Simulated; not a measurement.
# C2H4Ca at 2 levels of theory: results, times and hardware

C2H4Ca has 7 atoms, and is taken here as neutral and with spin multiplicity 3, which need not be its ground state. A run at the r²SCAN-D4/def2-SVP level (72 basis functions) needed 5.4 s, on 1 thread of an Intel Xeon Platinum 8375C (Ice Lake).

Neighbour distances: Ca–C 3.10 Å, C–C 1.30 Å, Ca–H 2.27 Å, C–H 1.08 to 1.11 Å. Single points, computed with an electronic-structure code. Settings: unrestricted. Each run used 1 thread of an Intel Xeon Platinum 8375C (Ice Lake).

| Method | Basis | Energy (hartree) | Wall time | Notes |
| --- | --- | --- | --- | --- |
| r²SCAN-D4 | def2-SVP (72 functions) | −755.79327 | 5.4 s | no search from other starts |
| HF | STO-3G (27 functions) | −746.90923 | 0.41 s |  |

No ratio is drawn from the two times, since the runs differ in settings. ⟨S²⟩ of the unrestricted determinant reaches 2.40, against 2.00 for a pure spin state.

The r²SCAN-D4/def2-SVP run was launched with `dft run input.yaml --threads 1 --pin off --max-ram 2610MiB --events-out events.jsonl --progress --plain --runs-dir runs`.

Times are wall-clock times, each measured once on a host shared with other jobs, which makes it rough. The times of the program are those of a development build of December 2026. Unless noted, its times include a search for a lower state from other starts. Results belong to these settings; their convergence is not shown here.
